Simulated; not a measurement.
C3H5AlCl2: results and run times by method

C3H5AlCl2 has 11 atoms, and is taken here as neutral and with spin multiplicity 1. A run at the CCSD(T)/def2-TZVPP level (289 basis functions) took 5.8 min, on 4 threads of an Arm Neoverse V1.

Neighbour distances: Al–Cl 2.09 Å, Al–C 1.95 to 2.30 Å, C–C 1.35 to 1.49 Å, C–H 1.08 to 1.09 Å. Single points, computed with an electronic-structure code. Each run used 4 threads of an Arm Neoverse V1.

Method     Basis                       Energy (hartree)  Correlation energy (hartree)  HOMO–LUMO gap (eV)  Dipole (D)  Wall time  Notes
LDA        def2-TZVPP (289 functions)  −1275.23893       –                             4.18                –           3.5 s
BLYP-D4    def2-TZVPP (289 functions)  −1280.32284       –                             4.24                –           4.4 s
B97M-V     def2-TZVPP (289 functions)  −1280.07937       –                             4.75                –           15 s
r²SCAN-D4  def2-TZVPP (289 functions)  −1280.21487       –                             4.68                2.63        9.0 s      also forces
HSE06-D4   def2-TZVPP (289 functions)  −1279.78627       –                             5.46                –           8.0 s
LC-ωPBE    def2-TZVPP (289 functions)  −1279.95009       –                             11.01               –           6.0 s
PBE0-D4    def2-TZVPP (289 functions)  −1279.81524       –                             6.24                –           8.5 s
PBE-QIDH   def2-TZVPP (289 functions)  −1279.53603       –                             –                   –           13 s       18 frozen orbitals
MP2        def2-QZVPP (531 functions)  −1278.70494       −1.02297                      –                   –           52 s       18 frozen orbitals
RPA@PBE    def2-TZVPP (289 functions)  −1279.14539       −1.56448                      –                   –           9.0 s      18 frozen orbitals
CCSD(T)    def2-TZVPP (289 functions)  −1278.69435       −1.04981                      –                   –           5.8 min    18 frozen orbitals

At the same numerical settings on the same kind of machine, HSE06-D4/def2-TZVPP took about 0.55 times as long as B97M-V/def2-TZVPP, RPA@PBE/def2-TZVPP about 0.62 times and CCSD(T)/def2-TZVPP about 24 times. A ratio under one can come from fewer iterations or a quieter host. No ratio to B97M-V/def2-TZVPP is drawn for the other higher levels, because of different settings or possibly different loads on the hosts.

The CCSD(T)/def2-TZVPP run was launched with:
    dft run in.yaml --threads 4 --pin off --events-out ev --progress --plain --max-ram 10444MiB

Each time is the wall time of a single run on a shared host, where other jobs can slow it. The program was a development build of December 2026, and later builds may differ in speed. Unless noted, its times include a search for a lower state from other starts. Results belong to these settings; their convergence is not shown here.
